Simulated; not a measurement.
InSnSiH2F: results and run times by method

InSnSiH2F has 6 atoms, and is taken here as neutral and with spin multiplicity 1. A run at the r²SCAN-D4/def2-SVP level (94 basis functions) needed 3.6 s, on 1 thread of an Intel Xeon Platinum 8259CL (Cascade Lake). Every run below took under ten seconds.

Neighbour distances: Sn–Si 2.58 Å, Sn–F 2.43 Å, In–F 2.31 Å, Si–H 1.53 Å. No bond of normal length joins InSnSiHF and H, which come within 2.18 Å. Single points, run with an electronic-structure code. Hardware for each run: 1 thread of an Intel Xeon Platinum 8259CL (Cascade Lake).

Method     Basis                    Energy (hartree)  HOMO–LUMO gap (eV)  Wall time  Notes
r²SCAN-D4  def2-SVP (94 functions)  −794.87055        1.17                3.6 s      no search from other starts; core potential
HF         STO-3G (70 functions)    −12030.78985      –                   3.3 s

No cost ratio is given, since the runs differ in settings.

The r²SCAN-D4/def2-SVP run was launched with:
    dft run input.yaml --threads 1 --pin off --max-ram 2610MiB --events-out events.jsonl --progress --plain --runs-dir runs

Each time is the wall time of a single run on a host shared with other jobs, which makes it rough. The times of the program are those of a development build of December 2026. Unless noted, its times include a search for a lower state from other starts. The results hold for the settings shown, and need not be converged.
